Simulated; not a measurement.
The cost of calculations on PtSe2

PtSe2 has 3 atoms, and is taken here as neutral and with spin multiplicity 1. A run at the RPA@PBE/def2-TZVP level (136 basis functions) finished in 2.5 s, on 4 threads of an Arm Neoverse V2, building on an earlier run. Every run below took under a minute.

Neighbour distances: Pt–Se 2.19 Å. Single points, computed with an electronic-structure code. Settings: def2-TZVP (136 functions); no search from other starts; core potential; started from an earlier run. Each one ran with 4 threads of an Arm Neoverse V2.

Method        Energy (hartree)  Correlation energy (hartree)  HOMO–LUMO gap (eV)  Wall time  Notes
BLYP-D4       −4922.58394       –                             1.40                1.2 s
PBE-D4        −4921.84114       –                             1.38                1.1 s
r²SCAN-D4     −4922.52843       –                             1.62                3.2 s      also forces
B3LYP-D4      −4922.60035       –                             2.73                1.8 s
CAM-B3LYP-D4  −4922.65623       –                             4.82                2.2 s
PBE0-D4       −4921.90406       –                             3.02                1.9 s
MP2           −4919.14054       −1.08569                      –                   11 s       18 frozen orbitals
RPA@PBE       −4919.42376       −1.43009                      –                   2.5 s      18 frozen orbitals

No ratio to PBE-D4 is drawn for the higher levels, because of different settings or a start from an earlier run.

The RPA@PBE run was launched with:
    dft run in.yaml --threads 4 --pin off --events-out ev --progress --plain --max-ram 3916MiB

Times are wall-clock times, each measured once on a host shared with other jobs, which makes it rough. The times of the program are those of a development build of December 2026. Results belong to these settings; their convergence is not shown here.
